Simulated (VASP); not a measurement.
# The cost of calculations on Sr3ScB3O9

The system is a periodic cell of composition Sr3ScB3O9. A run at the r²SCAN level (32 atoms, 3×3×3 k mesh) needed 2.9 min in VASP, on one NVIDIA H100 GPU and 1 MPI rank on an Intel Xeon Platinum 8481C (Sapphire Rapids).

Cell: 32 atoms, space group R-3, edges of 7.646 Å, angles of 105°, 12.20 Å³ per atom. Single points with forces, stress and field gradients, computed with VASP 6.6.1. Settings: plane waves to 520 eV with PAW (B, O, Sc_sv, Sr_sv); a 3×3×3 k mesh; no spin polarisation.

| Method | Gap (eV) | Pressure (GPa) | Largest force (eV/Å) | Wall time | Hardware | Notes |
| --- | --- | --- | --- | --- | --- | --- |
| PBE+U | 5.10 | 4.3 | 0.315 | 9.0 min | 1 MPI rank, Intel Xeon Platinum 8488C (Sapphire Rapids) | U = 3 eV on Sc |
| r²SCAN | 5.32 | −0.1 | 0.271 | 2.9 min | 1 × NVIDIA H100 + 1 MPI rank, Intel Xeon Platinum 8481C (Sapphire Rapids) |  |

No cost ratio is given, since the runs differ in hardware and settings. The gap is 0.22 eV wider with r²SCAN than with PBE+U. The time of r²SCAN includes a first step with PBE, which took 57 s.

Each step of the r²SCAN run was launched with `mpirun -np 1 vasp_std > vasp.out`.

Times are wall-clock times, each measured once on a host shared with other jobs, which makes it rough. Other jobs may have used the GPU too. Gaps are read on the k mesh, which can miss the band edges. The results hold for the settings shown, and need not be converged.
